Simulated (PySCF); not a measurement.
# SnHF3 at 9 levels of theory: results, times and hardware

SnHF3 has 5 atoms, and is taken here as neutral and with spin multiplicity 1. A run at the CCSD(T)/def2-TZVPP level (157 basis functions) took 4.4 min in PySCF, on 2 threads of an Intel Xeon 6975P-C (Granite Rapids). Every run below took under five minutes.

Neighbour distances: Sn–F 1.93 to 2.18 Å. No bond of normal length joins SnF3 and H, which come within 1.15 Å. The geometry comes from a search for a transition state. Single points, computed with PySCF 2.14.0. Settings: def2-TZVPP (157 functions); density fitting; core potential. Each run used 2 threads of an Intel Xeon 6975P-C (Granite Rapids).

| Method | Energy (hartree) | Correlation energy (hartree) | HOMO–LUMO gap (eV) | Dipole (D) | Wall time | Notes |
| --- | --- | --- | --- | --- | --- | --- |
| PBE-D4 | −514.40303 | – | 4.91 | 3.23 | 5.7 s |  |
| SVWN5 | −512.46443 | – | 4.92 | 3.30 | 3.6 s |  |
| r²SCAN-D4 | −514.63850 | – | 5.40 | 3.28 | 7.8 s |  |
| B3LYP-D4 | −514.75870 | – | 6.43 | 3.51 | 4.5 s |  |
| PBE0-D4 | −514.39633 | – | 6.84 | 3.44 | 4.2 s |  |
| ωB97M-V | −514.55620 | – | 10.76 | 3.43 | 23 s |  |
| PBE-QIDH | −514.15885 | – | – | – | 4.5 s | 7 frozen orbitals |
| MP2 | −513.56423 | −1.09545 | – | – | 1.4 s | 7 frozen orbitals |
| CCSD(T) | −513.58386 | −1.11508 | – | – | 4.4 min | 7 frozen orbitals |

On like hardware and at like settings, ωB97M-V took about 3.9 times as long as PBE-D4, PBE-QIDH about 0.79 times and CCSD(T) about 46 times. A ratio under one can come from fewer iterations or a quieter host. No ratio to PBE-D4 is drawn for MP2, because of a very short run. MP2 gives 98 % of the correlation energy of CCSD(T).

The CCSD(T) run was launched with `python input.py`.

Times are wall-clock times, each measured once on a host shared with other jobs, which makes it rough. The results hold for the settings shown, and need not be converged.
